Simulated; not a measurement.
CH10NPSi3: results and run times by method

CH10NPSi3 (SMILES C=N[SiH2]P([SiH3])[SiH3]) has 16 atoms, and is taken here as neutral and with spin multiplicity 1. A run at the r²SCAN-D4/def2-SVP level (150 basis functions) took 2.1 s, on 4 threads of an Arm Neoverse V1. Every run below took under ten seconds.

Neighbour distances include: Si–P 2.22 to 2.23 Å, Si–N 1.71 Å, C–N 1.25 Å, Si–H 1.46 to 1.47 Å. Single points, run with an electronic-structure code. Each one ran with 4 threads of an Arm Neoverse V1.

Method     Basis                     Energy (hartree)  Wall time  Notes
r²SCAN-D4  def2-SVP (150 functions)  −1308.08862       2.1 s      no search from other starts
HF         STO-3G (56 functions)     −1290.70160       0.24 s

No cost ratio is given, since the runs differ in settings.

The r²SCAN-D4/def2-SVP run was launched with:
    dft run input.yaml --threads 4 --pin off --max-ram 7830MiB --events-out events.jsonl --progress --plain --runs-dir runs

Times are wall-clock times, each measured once on a shared host, where other jobs can slow it. The times of the program are those of a development build of December 2026. Unless noted, its times include a search for a lower state from other starts. Results belong to these settings; their convergence is not shown here.
